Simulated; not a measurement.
# C4H8BrFO at 2 levels of theory: results, times and hardware

C4H8BrFO (SMILES COC(CF)CBr) has 15 atoms, and is taken here as neutral and with spin multiplicity 1. A run at the r²SCAN-D4/def2-SVP level (156 basis functions) finished in 2.1 s, on 4 threads of an Arm Neoverse V2.

Neighbour distances include: C–Br 1.93 Å, C–F 1.37 Å, C–O 1.41 Å, C–C 1.53 Å. Single points, run with an electronic-structure code. Hardware for each run: 4 threads of an Arm Neoverse V2.

| Method | Basis | Energy (hartree) | Wall time | Notes |
| --- | --- | --- | --- | --- |
| r²SCAN-D4 | def2-SVP (156 functions) | −2905.69312 | 2.1 s | no search from other starts |
| HF | STO-3G (56 functions) | −2870.82707 | 0.22 s |  |

No cost ratio is given, since the runs differ in settings.

The r²SCAN-D4/def2-SVP run was launched with `dft run input.yaml --threads 4 --pin off --max-ram 7830MiB --events-out events.jsonl --progress --plain --runs-dir runs`.

Times are wall-clock times, each measured once on a host shared with other jobs, which makes it rough. The times of the program are those of a development build of December 2026. Unless noted, its times include a search for a lower state from other starts. Results belong to these settings; their convergence is not shown here.
